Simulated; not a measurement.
# What HF and r²SCAN cost for C2H3FLi

C2H3FLi has 7 atoms, and is taken here with a charge of −1 and with spin multiplicity 1. A run at the r²SCAN-D4/def2-SVPD level (99 basis functions) took 2.9 s, on 1 thread of an Arm Neoverse V2.

Neighbour distances include: C–F 1.49 Å, C–C 1.29 Å, Li–C 2.02 to 2.43 Å, C–H 1.09 to 1.10 Å. Single points, run with an electronic-structure code. Hardware for each run: 1 thread of an Arm Neoverse V2.
- r²SCAN-D4 (def2-SVPD, 99 functions; no search from other starts): 2.9 s; energy −185.10460 hartree
- HF (STO-3G, 23 functions): 0.10 s; energy −181.75180 hartree

No ratio is drawn from the two times, since the runs differ in settings.

The r²SCAN-D4/def2-SVPD run was launched with `dft run input.yaml --threads 1 --pin off --max-ram 2610MiB --events-out events.jsonl --progress --plain --runs-dir runs`.

Times are wall-clock times, each measured once on a shared host, where other jobs can slow it. The times of the program are those of a development build of December 2026. Unless noted, its times include a search for a lower state from other starts. The results hold for the settings shown, and need not be converged.
